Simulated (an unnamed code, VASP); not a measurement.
Timings for FeAl17N18: LDA and r²SCAN

The system is a supercell of composition FeAl17N18 with a charge of −1 per cell. A run at the r²SCAN level (36 atoms, 2×2×2 shifted k mesh) finished in 29 min in VASP, with 1 MPI rank on an Intel Xeon.

Cell: 36 atoms, edges of 7.331 Å, angles of 78.9°, 10.40 Å³ per atom. Single points with forces, stress and populations, computed with VASP 6.6.1. Settings: a 2×2×2 shifted k mesh; spin-polarised.

Method  Basis                    Gap (eV)  Largest force (eV/Å)  Net moment (μB)  Wall time  Hardware
LDA     PAW (Al, Fe, N), 520 eV  none      0.427                 4.00             13 min     1 MPI rank, Intel Xeon (Emerald Rapids)
r²SCAN  PAW (Al, Fe, N), 580 eV  –         0.021                 4.00             29 min     1 MPI rank, Intel Xeon

No ratio is drawn from the two times, since the runs differ in hardware and settings. The time of r²SCAN includes a first step with PBE, which took 11 min.

Starting cell: 36 atoms, edges of 7.331 Å, angles of 78.9°, 10.40 Å³ per atom. Its atoms' positions may differ from those above. Relaxation of the atoms, run with the unnamed code. Further output: populations and fields on a grid. Settings: plane waves to 500 eV with PAW; a 2×2×2 shifted k mesh; spin-polarised. r²SCAN result: gap 0.93 eV, net moment 4.00 μB.

Each step of the r²SCAN (VASP) run was launched with:
    mpirun -np 1 vasp_std > vasp.out

Times are wall-clock times, each measured once on a shared host, where other jobs can slow it. Gaps lie between the cell's highest filled and lowest empty level on the k mesh. Some runs may not have reached the lowest state. The results hold for the settings shown, and need not be converged.
